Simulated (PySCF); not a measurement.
# CH11B12F3 at 2 levels of theory: results, times and hardware

CH11B12F3 has 27 atoms, and is taken here with a charge of −2 and with spin multiplicity 1. An NMR calculation at the PBE0/pcSseg-1 level (327 basis functions) finished in 4.0 min in PySCF, on 1 thread of an Arm Neoverse N1. Every run below took under five minutes.

Neighbour distances: C–F 1.36 Å, B–C 1.61 Å, B–B 1.77 to 1.79 Å, B–H 1.21 to 1.22 Å. NMR calculations, computed with PySCF 2.14.0 (with in-house routines). Settings: pcSseg-1 (327 functions); density fitting. Each one ran with 1 thread of an Arm Neoverse N1.
- PBE0 (also field gradients and fields on a grid): 4.0 min; mean C shielding 41.1 ppm, mean H shielding 29.89 ppm, HOMO–LUMO gap 8.61 eV
- ωB97X-D: 4.6 min; mean C shielding 41.2 ppm, mean H shielding 30.09 ppm, HOMO–LUMO gap 12.09 eV

No cost ratio is given, since the runs differ in settings.

Each time is the wall time of a single run on a shared host, where other jobs can slow it. Results belong to these settings; their convergence is not shown here.
